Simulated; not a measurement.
# Cu2S at 11 levels of theory: results, times and hardware

Cu2S has 3 atoms, and is taken here as neutral and with spin multiplicity 5, which need not be its ground state. A run at the CCSD(T)/def2-TZVPP level (170 basis functions) needed 46 s, on 4 threads of an Arm Neoverse V1, building on an earlier run. Every run below took under a minute.

Neighbour distances: Cu–Cu 2.52 Å, Cu–S 2.31 Å. Single points, computed with an electronic-structure code. Settings: unrestricted; no search from other starts. Hardware for each run: 4 threads of an Arm Neoverse V1.

| Method | Basis | Energy (hartree) | Correlation energy (hartree) | Wall time | Notes |
| --- | --- | --- | --- | --- | --- |
| PBE-D4 | def2-TZVP (127 functions) | −3678.52069 | – | 2.1 s | started from an earlier run |
| revPBE-D4 | def2-TZVP (127 functions) | −3678.91143 | – | 2.3 s | started from an earlier run |
| r²SCAN-D4 | def2-TZVP (127 functions) | −3679.11860 | – | 6.0 s | started from an earlier run |
| HF | STO-3G (45 functions) | −3634.26450 | – | 1.4 s |  |
| CAM-B3LYP-D4 | def2-TZVP (127 functions) | −3679.35430 | – | 5.5 s | started from an earlier run |
| HSE06-D4 | def2-TZVP (127 functions) | −3678.50631 | – | 4.7 s | started from an earlier run |
| r²SCAN0-D4 | def2-TZVP (127 functions) | −3678.98648 | – | 11 s | started from an earlier run |
| PBE-QIDH | def2-TZVP (127 functions) | −3677.82263 | – | 12 s | 23 frozen orbitals; started from an earlier run |
| MP2 | def2-TZVP (127 functions) | −3676.18996 | −0.80609 | 17 s | 23 frozen orbitals; started from an earlier run |
| RPA@PBE | def2-TZVP (127 functions) | −3676.54115 | −1.38949 | 3.2 s | 23 frozen orbitals; started from an earlier run |
| CCSD(T) | def2-TZVPP (170 functions) | −3676.36225 | −0.96950 | 46 s | 23 frozen orbitals; started from an earlier run |

No ratio to PBE-D4/def2-TZVP is drawn for the higher levels, because of different settings or a start from an earlier run. ⟨S²⟩ of the unrestricted determinant reaches 6.95, against 6.00 for a pure spin state. The T1 diagnostic reaches 0.087, so coupled cluster is less dependable here than usual.

The CCSD(T)/def2-TZVPP run was launched with `dft run in.yaml --threads 4 --pin off --events-out ev --progress --plain --max-ram 3916MiB`.

Each time is the wall time of a single run on a shared host, where other jobs can slow it. The times of the program are those of a development build of December 2026. The results hold for the settings shown, and need not be converged.
